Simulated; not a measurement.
# How long does r²SCAN take for C6H6FN2?

C6H6FN2 (SMILES FCc1c[cH+]nccn1) has 15 atoms, and is taken here with a charge of +1 and with spin multiplicity 1. A run at the r²SCAN-D4/def2-SVP level (156 basis functions) finished in 2.1 s, on 4 threads of an Arm Neoverse V2. Every run below took under ten seconds.

Neighbour distances: C–F 1.36 Å, C–N 1.26 to 1.32 Å, C–C 1.39 to 1.50 Å, C–H 1.08 to 1.10 Å. Single points, computed with an electronic-structure code. Each run used 4 threads of an Arm Neoverse V2.
- r²SCAN-D4 (def2-SVP, 156 functions; no search from other starts): 2.1 s; energy −440.68691 hartree
- HF (STO-3G, 51 functions): 0.22 s; energy −433.11151 hartree

No ratio is drawn from the two times, since the runs differ in settings.

The r²SCAN-D4/def2-SVP run was launched with `dft run input.yaml --threads 4 --pin off --max-ram 7830MiB --events-out events.jsonl --progress --plain --runs-dir runs`.

Each time is the wall time of a single run on a host shared with other jobs, which makes it rough. The times of the program are those of a development build of December 2026. Unless noted, its times include a search for a lower state from other starts. The results hold for the settings shown, and need not be converged.
